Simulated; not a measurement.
# C7H17GaO: results and run times by method

C7H17GaO has 26 atoms, and is taken here as neutral and with spin multiplicity 3, which need not be its ground state. A run at the PBE0-D4/def2-TZVP level (398 basis functions) needed 1.9 min, on 4 threads of an Arm Neoverse V2. Every run below took under five minutes.

Neighbour distances include: Ga–O 1.82 Å, Ga–C 1.99 to 2.00 Å, C–O 1.42 Å, C–C 1.53 to 1.54 Å. Single points, run with an electronic-structure code. Settings: def2-TZVP (398 functions); unrestricted; no search from other starts. Hardware for each run: 4 threads of an Arm Neoverse V2.
- PBE-D4 (started from an earlier run): 47 s; energy −2276.30776 hartree
- r²SCAN-D4 (started from an earlier run): 50 s; energy −2276.83550 hartree
- PBE0-D4: 1.9 min; energy −2276.37930 hartree

No ratio to PBE-D4 is drawn for r²SCAN-D4 or PBE0-D4, because of different settings or a start from an earlier run.

The PBE0-D4 run was launched with `dft run in.yaml --threads 4 --pin off --events-out ev --progress --plain --max-ram 6963MiB`.

Times are wall-clock times, each measured once on a host shared with other jobs, which makes it rough. The times of the program are those of a development build of December 2026. The results hold for the settings shown, and need not be converged.
